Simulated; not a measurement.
# Timings for C24H20Si: PBE, PBE0 and more

C24H20Si has 45 atoms, and is taken here with a charge of −1 and with spin multiplicity 2. A run at the PBE0-D4/def2-TZVP level (901 basis functions) took 28 s, on one NVIDIA H100 GPU and 2 threads of an AMD EPYC 7R13 (Zen 3). Every run below took under a minute.

Neighbour distances: Si–C 1.89 Å, C–C 1.40 to 1.41 Å, C–H 1.10 Å. Single points, computed with an electronic-structure code. Settings: def2-TZVP (901 functions); unrestricted; no search from other starts; density fitting. Each run used one NVIDIA H100 GPU and 2 threads of an AMD EPYC 7R13 (Zen 3).

| Method | Energy (hartree) | Wall time | Notes |
| --- | --- | --- | --- |
| PBE-D4 | −1215.16765 | 18 s | started from an earlier run |
| PBE0-D4 | −1215.26334 | 28 s |  |
| r²SCANh-D4 | −1215.86440 | 30 s | started from an earlier run |

No ratio to PBE-D4 is drawn for PBE0-D4 or r²SCANh-D4, because of different settings or a start from an earlier run. The highest filled level lies above zero in at least one run, where the extra charge is then held only by the finite basis.

The PBE0-D4 run was launched with `dft run in.yaml --threads 2 --pin off --events-out ev --progress --plain --max-ram 32768MiB --backend cuda --devices 0, --max-vram 18GiB`.

Each time is the wall time of a single run on a shared host, where other jobs can slow it. Other jobs may have used the GPU too. The times of the program are those of a development build of December 2026. The results hold for the settings shown, and need not be converged.
